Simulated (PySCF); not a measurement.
# How long does CCSD(T) take for SiPH4?

SiPH4 (SMILES [SiH2]=[PH2+]) has 6 atoms, and is taken here with a charge of +1 and with spin multiplicity 1. A run at the CCSD(T)/ma-def2-TZVP level (106 basis functions) needed 18 s in PySCF, on 1 thread of an Arm Neoverse V1. Every run below took under a minute.

Neighbour distances: Si–P 2.16 Å, P–H 1.42 Å, Si–H 1.48 Å. Single points, computed with PySCF 2.14.0 (with in-house routines). Settings: ma-def2-TZVP (106 functions). Each run used 1 thread of an Arm Neoverse V1.
- HF (density fitting): 0.40 s; energy −631.72132 hartree, HOMO–LUMO gap 10.21 eV
- PBE0-D3(BJ) (density fitting): 1.2 s; energy −632.69047 hartree, HOMO–LUMO gap 4.82 eV
- MP2 (10 frozen orbitals): 1.9 s; energy −631.96402 hartree, correlation energy −0.24269 hartree
- CCSD(T) (10 frozen orbitals): 18 s; energy −632.01899 hartree, correlation energy −0.29766 hartree

No ratio to HF is drawn for PBE0-D3(BJ), MP2 or CCSD(T), because of different settings or a very short run. MP2 gives 82 % of the correlation energy of CCSD(T).

Each time is the wall time of a single run on a host shared with other jobs, which makes it rough. Results belong to these settings; their convergence is not shown here.
